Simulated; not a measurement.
# BeGeSb2 at 4 levels of theory: results, times and hardware

The system is a crystal of composition BeGeSb2. A run at the HSE06 level (4 atoms, 4×4×4 k mesh) finished in 33 s, on 4 threads of an Arm Neoverse V1. Every run below took under five minutes.

Cell: 4 atoms, space group R3m, edges of 7.204 Å, angles of 33.6°, 25.43 Å³ per atom. Single points with forces and stress, run with an electronic-structure code. Settings: no spin polarisation.
- PBE (plane waves to 420 eV with PAW; 8×8×8 mesh; also bands on a path): 26 s on 2 threads of an Arm Neoverse N1; no gap, pressure 1.3 GPa, largest force 0.269 eV/Å
- r²SCAN (plane waves to 500 eV with PAW; 8×8×8 mesh; also bands on a path and fields on a grid): 57 s on 2 threads of an Arm Neoverse N1; no gap, pressure 0.0 GPa, largest force 0.020 eV/Å
- HSE06 (plane waves to 420 eV with PAW; 4×4×4 mesh; also fields on a grid): 33 s on 4 threads of an Arm Neoverse V1; no gap, pressure −0.3 GPa, largest force 0.112 eV/Å

No ratio to PBE is drawn for r²SCAN or HSE06, since the runs differ in hardware or settings.

Starting cell: 4 atoms, space group R3m, edges of 7.146 Å, angles of 33.7°, 24.96 Å³ per atom. Relaxation of cell and atoms, computed with an electronic-structure code. Further output: fields on a grid. Settings: plane waves to 500 eV with PAW; a 6×6×6 k mesh; no spin polarisation. r²SCAN+rVV10 took 71 s on 2 threads of an Arm Neoverse V2. Result: relaxed volume 25.12 Å³/atom, no gap.

The HSE06 run was launched with `dft run input.yaml --threads 4 --pin off --max-ram 3686MiB --backend cpu --events-out ev --progress --plain --runs-dir out`.

Times are wall-clock times, each measured once on a shared host, where other jobs can slow it. The program was a development build of December 2026, and later builds may differ in speed. Results belong to these settings; their convergence is not shown here.
